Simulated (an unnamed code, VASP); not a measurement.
# The cost of calculations on Cs2RbCl3

The system is a crystal of composition Cs2RbCl3. A relaxation of cell and atoms at the r²SCAN+rVV10 level (6 atoms, 6×6×6 k mesh) took 82 s in the unnamed code, on 2 threads of an AMD EPYC 7R13 (Zen 3).

Starting cell: 6 atoms, space group Immm, edges of 8.326 Å, angles of 146.7°, 131.8° and 59.9°, 39.07 Å³ per atom. Relaxation of cell and atoms, run with the unnamed code. Settings: plane waves to 500 eV with PAW; a 6×6×6 k mesh; no spin polarisation. r²SCAN+rVV10 took 82 s on 2 threads of an AMD EPYC 7R13 (Zen 3). Result: relaxed volume 39.24 Å³/atom, gap 5.42 eV.

The cell is the same as at the start above. Single point with forces and stress, run with VASP 6.6.1. Settings: plane waves to 500 eV with PAW (Cl, Cs_sv, Rb_sv); a 6×6×6 k mesh; no spin polarisation; PBEsol. Result: gap 4.83 eV, pressure 0.0 GPa, largest force 0.008 eV/Å.

The r²SCAN+rVV10 run was launched with `dft run input.yaml --threads 2 --pin off --max-ram 29491MiB --backend cpu --events-out ev --progress --plain --runs-dir out`.

Times are wall-clock times, each measured once on a shared host, where other jobs can slow it. The times of the unnamed code are those of a development build of December 2026. Gaps are read on the k mesh, which can miss the band edges. Results belong to these settings; their convergence is not shown here.
